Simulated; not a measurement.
# The cost of calculations on MgBNH2

MgBNH2 has 5 atoms, and is taken here as neutral and with spin multiplicity 1. A run at the MP2/def2-TZVP level finished in 2.3 s, on 1 thread of an Arm Neoverse V2.

Neighbour distances: Mg–B 2.21 Å, B–N 1.37 Å, Mg–H 1.70 Å. No bond of normal length joins MgBNH and H, which come within 1.39 Å. Single point with forces, run with an electronic-structure code. Settings: def2-TZVP. PBE0-D4 took 2.1 s on 1 thread of an Arm Neoverse V2. Result: energy −280.59854 hartree.

Another geometry was used too. Neighbour distances: Mg–B 2.21 Å, B–N 1.35 Å, Mg–H 1.69 Å. No bond of normal length joins MgBNH and H, which come within 1.40 Å. Single point with forces, run with an electronic-structure code. Settings: def2-TZVP. MP2 took 2.3 s on 1 thread of an Arm Neoverse V2. Result: energy −280.33884 hartree, correlation energy −0.51770 hartree.

The MP2 run was launched with `dft run input.yaml --threads 1 --pin off --max-ram 2560MiB --backend cpu --events-out ev --progress --plain --runs-dir out`.

Each time is the wall time of a single run on a host shared with other jobs, which makes it rough. The times of the program are those of a development build of December 2026. Unless noted, its times include a search for a lower state from other starts. Results belong to these settings; their convergence is not shown here.
